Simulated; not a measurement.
What PBE and CCSD(T) cost for CH5Cl3Si2

CH5Cl3Si2 has 11 atoms, and is taken here with a charge of +1 and with spin multiplicity 2. A run at the CCSD(T)/def2-TZVPP level (311 basis functions) took 37 s, on one NVIDIA H100 GPU and 2 threads of an AMD EPYC 7R13 (Zen 3). Every run below took under a minute.

Neighbour distances: Si–Cl 2.05 to 2.06 Å, Si–C 1.85 to 1.87 Å, Si–H 1.48 Å, C–H 1.09 to 1.10 Å. Single points, run with an electronic-structure code. Settings: unrestricted. Hardware for each run: one NVIDIA H100 GPU and 2 threads of an AMD EPYC 7R13 (Zen 3).

Method     Basis                       Energy (hartree)  Correlation energy (hartree)  Wall time  Notes
PBE-D4     def2-TZVPP (311 functions)  −1999.67647       –                             11 s
r²SCAN-D4  def2-TZVPP (311 functions)  −2000.41984       –                             9.0 s
B3LYP-D4   def2-TZVPP (311 functions)  −2000.67775       –                             9.0 s
PBE0-D4    def2-TZVPP (311 functions)  −1999.83412       –                             7.5 s
ωB97M-V    def2-TZVPP (311 functions)  −2000.42379       –                             12 s
B2PLYP     def2-TZVPP (311 functions)  −1999.89383       –                             14 s       26 frozen orbitals
MP2        def2-QZVPP (557 functions)  −1998.11448       −1.04434                      33 s       26 frozen orbitals
CCSD(T)    def2-TZVPP (311 functions)  −1998.10605       −1.09448                      37 s       26 frozen orbitals

No ratio to PBE-D4/def2-TZVPP is drawn for the higher levels, because of different settings or searches for a lower state.

The CCSD(T)/def2-TZVPP run was launched with:
    dft run in.yaml --threads 2 --pin off --events-out ev --progress --plain --max-ram 32768MiB --backend cuda --devices 0, --max-vram 18GiB

Times are wall-clock times, each measured once on a host shared with other jobs, which makes it rough. Other jobs may have used the GPU too. The times of the program are those of a development build of December 2026. Unless noted, its times include a search for a lower state from other starts. Results belong to these settings; their convergence is not shown here.
